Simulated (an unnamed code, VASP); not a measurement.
How long does r²SCAN take for CaPb?

The system is a crystal of composition CaPb. A relaxation of cell and atoms at the r²SCAN level (2 atoms, 14×14×14 k mesh) took 18 s in the unnamed code, on 1 thread of a virtual AMD Turin (Zen 5).

Starting cell: 2 atoms, space group Pm-3m, edges of 3.909 Å, angles of 90°, 29.86 Å³ per atom. Relaxation of cell and atoms, computed with the unnamed code. Settings: plane waves to 500 eV with PAW; a 14×14×14 k mesh; no spin polarisation. r²SCAN took 18 s on 1 thread of a virtual AMD Turin (Zen 5). Result: relaxed volume 30.08 Å³/atom, no gap.

Another cell: 2 atoms, space group Pm-3m, edges of 3.944 Å, angles of 90°, 30.68 Å³ per atom. Single point, computed with VASP 6.6.1. Settings: plane waves to 520 eV with PAW (Ca_sv, Pb_d); an 8×8×8 k mesh; no spin polarisation; PBEsol. Result: no gap, pressure −1.4 GPa.

A busy host probably lengthened the run of PBEsol.

The r²SCAN run was launched with:
    dft run input.yaml --threads 1 --pin off --max-ram 3072MiB --backend cpu --events-out ev --progress --plain --runs-dir out

Each time is the wall time of a single run on a shared host, where other jobs can slow it. The times of the unnamed code are those of a development build of December 2026. Results belong to these settings; their convergence is not shown here.
